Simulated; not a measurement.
# C2OSn: results and run times by method

C2OSn (SMILES O=C=[C]=[Sn]) has 4 atoms, and is taken here as neutral and with spin multiplicity 3, which need not be its ground state. A run at the PBE0/def2-TZVPD level (170 basis functions) finished in 49 s, on 1 thread of an Arm Neoverse V1. Every run below took under a minute.

Neighbour distances: Sn–C 1.96 Å, C–O 1.17 Å, C–C 1.30 Å. Single point, computed with an electronic-structure code. Settings: def2-TZVPD (170 functions); unrestricted; core potential. PBE0 took 49 s on 1 thread of an Arm Neoverse V1. Result: energy −365.50972 hartree.

Another geometry was used too. Neighbour distances: Sn–C 1.98 Å, C–O 1.17 Å, C–C 1.28 Å. Single point, computed with an electronic-structure code. Settings: def2-SVP (68 functions); unrestricted; no search from other starts; core potential. r²SCAN-D4 took 13 s on 1 thread of an Arm Neoverse V1. Result: energy −365.49659 hartree.

The PBE0/def2-TZVPD run was launched with `dft run input.yaml --threads 1 --pin off --max-ram 2610MiB --events-out events.jsonl --progress --plain --runs-dir runs`.

Times are wall-clock times, each measured once on a shared host, where other jobs can slow it. The program was a development build of December 2026, and later builds may differ in speed. Unless noted, its times include a search for a lower state from other starts. Results belong to these settings; their convergence is not shown here.
